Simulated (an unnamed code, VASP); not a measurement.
How long does G₀W₀@PBE take for BrCl?

The system is a crystal of composition BrCl. A run at the G₀W₀@PBE level (4 atoms, 6×6×2 k mesh) needed 6.5 min in the unnamed code, on 2 threads of an Arm Neoverse V2.

Cell: 4 atoms, space group P6_3mc, edges of 3.947, 3.947 and 9.292 Å, angles of 90°, 90° and 120°, 31.34 Å³ per atom. Single points, computed with the unnamed code. Settings: no spin polarisation.

Method       Basis        k mesh   Gap (eV)  Pressure (GPa)  Largest force (eV/Å)  Wall time  Hardware                    Notes
PBE          PAW, 420 eV  12×12×4  0.73      1.8             0.231                 5.8 s      2 threads, Arm Neoverse V2  also forces, stress and bands on a path
r²SCAN       PAW, 500 eV  6×6×2    1.03      0.7             0.034                 3.8 s      4 threads, Arm Neoverse N1  also forces and stress
HSE06        PAW, 420 eV  6×6×2    2.06      0.8             0.456                 61 s       2 threads, Arm Neoverse V2  also forces, stress and bands on a path
PBE0         PAW, 420 eV  6×6×2    2.80      0.7             0.478                 62 s       2 threads, Arm Neoverse V2  also forces, stress, bands on a path and fields on a grid
G₀W₀@PBE     PAW, 420 eV  6×6×2    2.74      –               –                     6.5 min    2 threads, Arm Neoverse V2  374 empty bands; screening to 120 eV; contour deformation
G₀W₀@r²SCAN  PAW, 500 eV  6×6×2    3.04      –               –                     1.8 min    2 threads, Arm Neoverse V2  203 empty bands; screening to 80 eV; contour deformation

No ratio to PBE is drawn for the higher levels, since the runs differ in hardware or settings. The 2.74 eV of G₀W₀@PBE is a quasiparticle gap; its starting point has 0.73 eV.

The cell is the same as above. Single points with forces and stress, computed with VASP 6.6.1. Settings: no spin polarisation.

Method        Basis                 k mesh  Gap (eV)  Pressure (GPa)  Largest force (eV/Å)  Notes
PBE           PAW (Br, Cl), 500 eV  6×6×2   0.75      1.7             0.178                 also fields on a grid
r²SCAN+rVV10  PAW (Br, Cl), 550 eV  6×6×4   1.02      −0.1            0.062
HSE06         PAW (Br, Cl), 400 eV  6×6×2   2.07      0.6             0.543

Starting cell: 4 atoms, space group P6_3mc, edges of 4.043, 4.043 and 9.262 Å, angles of 90°, 90° and 120°, 32.78 Å³ per atom. Relaxations of cell and atoms, run with the unnamed code. Settings: a 6×6×4 k mesh; no spin polarisation. Each run used 2 threads of an Arm Neoverse V2.

Method        Basis        Relaxed volume (Å³/atom)  Gap (eV)  Wall time
PBE-D4        PAW, 420 eV  32.47                     0.79      6.1 s
r²SCAN+rVV10  PAW, 500 eV  31.34                     1.01      38 s

No ratio is drawn from the two times, since the runs differ in settings.

The G₀W₀@PBE run was launched with:
    dft run input.yaml --threads 2 --pin off --max-ram 2211MiB --backend cpu --events-out ev --progress --plain --runs-dir out

Each time is the wall time of a single run on a shared host, where other jobs can slow it. The times of the unnamed code are those of a development build of December 2026. Gaps are read on the k mesh, which can miss the band edges. The results hold for the settings shown, and need not be converged.
